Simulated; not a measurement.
The cost of calculations on Si3F2

Si3F2 has 5 atoms, and is taken here with a charge of +1 and with spin multiplicity 2. A run at the CCSD(T)/def2-TZVPP level (188 basis functions) finished in 6.5 min, on 4 threads of an Arm Neoverse V1, building on an earlier run.

Neighbour distances: Si–Si 2.23 to 2.27 Å, Si–F 1.60 Å. Single points, run with an electronic-structure code. Settings: unrestricted; no search from other starts. Each run used 4 threads of an Arm Neoverse V1.

Method     Basis                       Energy (hartree)  Correlation energy (hartree)  Wall time  Notes
PBE-D4     def2-TZVP (173 functions)   −1067.41724       –                             2.5 s      started from an earlier run; also forces
r²SCAN-D4  def2-TZVP (173 functions)   −1067.86965       –                             6.0 s      started from an earlier run
HF         def2-TZVP (173 functions)   −1065.54108       –                             4.5 s      started from an earlier run
B3LYP-D4   6-31G (57 functions)        −1067.73904       –                             1.1 s
BHLYP-D4   def2-TZVP (173 functions)   −1067.95149       –                             4.2 s      started from an earlier run
PBE0-D4    def2-TZVP (173 functions)   −1067.47682       –                             3.8 s      started from an earlier run
MP2        def2-TZVP (173 functions)   −1066.32461       −0.78351                      3.0 s      17 frozen orbitals; started from an earlier run
RPA@PBE    def2-TZVP (173 functions)   −1066.70812       −1.24257                      4.1 s      17 frozen orbitals; started from an earlier run
CCSD(T)    def2-TZVPP (188 functions)  −1066.38294       −0.84125                      6.5 min    17 frozen orbitals; started from an earlier run

No ratio to PBE-D4/def2-TZVP is drawn for the higher levels, since the runs differ in settings.

The CCSD(T)/def2-TZVPP run was launched with:
    dft run in.yaml --threads 4 --pin off --events-out ev --progress --plain --max-ram 4787MiB

Times are wall-clock times, each measured once on a host shared with other jobs, which makes it rough. The program was a development build of December 2026, and later builds may differ in speed. The results hold for the settings shown, and need not be converged.
